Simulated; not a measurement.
# Be4O3: results and run times by method

Be4O3 has 7 atoms, and is taken here as neutral and with spin multiplicity 1. A run at the CCSD(T)/def2-TZVPP level (169 basis functions) needed 45 s, on 4 threads of an Arm Neoverse V2, building on an earlier run. Every run below took under a minute.

Neighbour distances: Be–O 1.45 to 1.46 Å, Be–Be 2.08 to 2.38 Å. Single points, run with an electronic-structure code. Settings: no search from other starts; started from an earlier run. Each run used 4 threads of an Arm Neoverse V2.

| Method | Basis | Energy (hartree) | Correlation energy (hartree) | HOMO–LUMO gap (eV) | Dipole (D) | Wall time | Notes |
| --- | --- | --- | --- | --- | --- | --- | --- |
| PBE-D4 | def2-TZVP (169 functions) | −284.73067 | – | 4.28 | 0.60 | 1.2 s | also forces |
| r²SCAN-D4 | def2-TZVP (169 functions) | −284.94313 | – | 4.78 | – | 2.3 s |  |
| HSE06-D4 | def2-TZVP (169 functions) | −284.72685 | – | 5.34 | – | 1.5 s |  |
| PBE0-D4 | def2-TZVP (169 functions) | −284.74226 | – | 6.09 | – | 1.6 s |  |
| ωB97M-V | def2-TZVP (169 functions) | −285.01638 | – | 9.38 | – | 4.5 s |  |
| MP2 | def2-TZVP (169 functions) | −284.54105 | −0.96731 | – | – | 1.1 s | 3 frozen orbitals |
| CCSD(T) | def2-TZVPP (169 functions) | −284.59108 | −1.01734 | – | – | 45 s | 3 frozen orbitals |

No ratio to PBE-D4/def2-TZVP is drawn for the higher levels, since the runs differ in settings.

The CCSD(T)/def2-TZVPP run was launched with `dft run in.yaml --threads 4 --pin off --events-out ev --progress --plain --max-ram 4787MiB`.

Each time is the wall time of a single run on a shared host, where other jobs can slow it. The times of the program are those of a development build of December 2026. Results belong to these settings; their convergence is not shown here.
